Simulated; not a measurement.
# How long does CCSD(T) take for C2H4F3InO?

C2H4F3InO has 11 atoms, and is taken here as neutral and with spin multiplicity 1. A run at the CCSD(T)/def2-SVP level (130 basis functions) finished in 74 s, on 2 threads of an Arm Neoverse V1.

Neighbour distances include: In–F 1.94 to 2.28 Å, In–O 2.05 Å, In–C 2.70 Å, C–F 1.51 Å. Single points, computed with an electronic-structure code. Settings: core potential. Hardware for each run: 2 threads of an Arm Neoverse V1.

| Method | Basis | Energy (hartree) | Correlation energy (hartree) | HOMO–LUMO gap (eV) | Dipole (D) | Wall time | Notes |
| --- | --- | --- | --- | --- | --- | --- | --- |
| PBE0 | def2-SVPD (196 functions) | −642.80693 | – | 6.00 | 3.62 | 12 s | also forces |
| MP2 | def2-TZVPP (292 functions) | −642.33860 | −1.60538 | – | – | 15 s | 10 frozen orbitals |
| CCSD(T) | def2-SVP (130 functions) | −641.32689 | −1.16514 | – | – | 74 s | 10 frozen orbitals |

No ratio to PBE0/def2-SVPD is drawn for MP2/def2-TZVPP or CCSD(T)/def2-SVP, since the runs differ in settings.

The CCSD(T)/def2-SVP run was launched with `dft run input.yaml --threads 2 --pin off --max-ram 6090MiB --events-out events.jsonl --progress --plain --runs-dir runs`.

Each time is the wall time of a single run on a host shared with other jobs, which makes it rough. The program was a development build of December 2026, and later builds may differ in speed. Unless noted, its times include a search for a lower state from other starts. Results belong to these settings; their convergence is not shown here.
